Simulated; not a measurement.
# C3H4ClN3: results and run times by method

C3H4ClN3 (SMILES Cn1nncc1Cl) has 11 atoms, and is taken here as neutral and with spin multiplicity 1. A run at the r²SCAN-D4/def2-SVP level (122 basis functions) took 2.5 s, on 2 threads of an Intel Xeon at 2.7 GHz.

Neighbour distances include: C–Cl 1.70 Å, N–N 1.28 to 1.33 Å, C–N 1.34 to 1.43 Å, C–C 1.38 Å. Single points, run with an electronic-structure code. Each run used 2 threads of an Intel Xeon at 2.7 GHz.

| Method | Basis | Energy (hartree) | Wall time | Notes |
| --- | --- | --- | --- | --- |
| r²SCAN-D4 | def2-SVP (122 functions) | −740.59869 | 2.5 s | no search from other starts |
| HF | STO-3G (43 functions) | −730.28830 | 0.51 s |  |

No ratio is drawn from the two times, since the runs differ in settings.

The r²SCAN-D4/def2-SVP run was launched with `dft run input.yaml --threads 2 --pin off --max-ram 4350MiB --events-out events.jsonl --progress --plain --runs-dir runs`.

Times are wall-clock times, each measured once on a host shared with other jobs, which makes it rough. The times of the program are those of a development build of December 2026. Unless noted, its times include a search for a lower state from other starts. Results belong to these settings; their convergence is not shown here.
